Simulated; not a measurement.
# The cost of calculations on Si2PF

Si2PF (SMILES FP=[Si]=[Si]) has 4 atoms, and is taken here as neutral and with spin multiplicity 1. A run at the r²SCAN-D4/def2-SVP level (68 basis functions) finished in 1.0 s, on 1 thread of an Intel Xeon 6975P-C (Granite Rapids). Every run below took under ten seconds.

Neighbour distances: Si–P 2.15 Å, Si–Si 2.19 Å, P–F 1.70 Å. Single points, computed with an electronic-structure code. Each run used 1 thread of an Intel Xeon 6975P-C (Granite Rapids).

| Method | Basis | Energy (hartree) | HOMO–LUMO gap (eV) | Wall time | Notes |
| --- | --- | --- | --- | --- | --- |
| r²SCAN-D4 | def2-SVP (68 functions) | −1019.58483 | 0.63 | 1.0 s | no search from other starts |
| HF | STO-3G (32 functions) | −1005.91761 | – | 0.22 s |  |

No ratio is drawn from the two times, since the runs differ in settings.

The r²SCAN-D4/def2-SVP run was launched with `dft run input.yaml --threads 1 --pin off --max-ram 2610MiB --events-out events.jsonl --progress --plain --runs-dir runs`.

Times are wall-clock times, each measured once on a shared host, where other jobs can slow it. The times of the program are those of a development build of December 2026. Unless noted, its times include a search for a lower state from other starts. Results belong to these settings; their convergence is not shown here.
